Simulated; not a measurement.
# The cost of calculations on PaCl2

The system is a crystal of composition PaCl2. A run at the r²SCAN level (3 atoms, 12×12×4 k mesh) finished in 53 s, on 2 threads of an Arm Neoverse V2. Every run below took under a minute.

Cell: 3 atoms, space group P-3m1, edges of 3.431, 3.431 and 11.535 Å, angles of 90°, 90° and 120°, 39.19 Å³ per atom. Single points with forces and stress, computed with an electronic-structure code. Settings: a 12×12×4 k mesh. Hardware for each run: 2 threads of an Arm Neoverse V2.

| Method | Basis | Gap (eV) | Pressure (GPa) | Largest force (eV/Å) | Net moment (μB) | Wall time | Notes |
| --- | --- | --- | --- | --- | --- | --- | --- |
| PBE | PAW, 420 eV | none | 0.0 | 0.004 | – | 4.5 s | no spin polarisation |
| r²SCAN | PAW, 500 eV | none | 0.2 | 0.032 | 0.51 | 53 s | spin-polarised; also populations and fields on a grid |

No cost ratio is given, since the runs differ in settings.

The r²SCAN run was launched with `dft run input.yaml --threads 2 --pin off --max-ram 3072MiB --backend cpu --events-out ev --progress --plain --runs-dir out`.

Times are wall-clock times, each measured once on a host shared with other jobs, which makes it rough. The program was a development build of December 2026, and later builds may differ in speed. With spin, its times can include a search for a lower state. The results hold for the settings shown, and need not be converged.
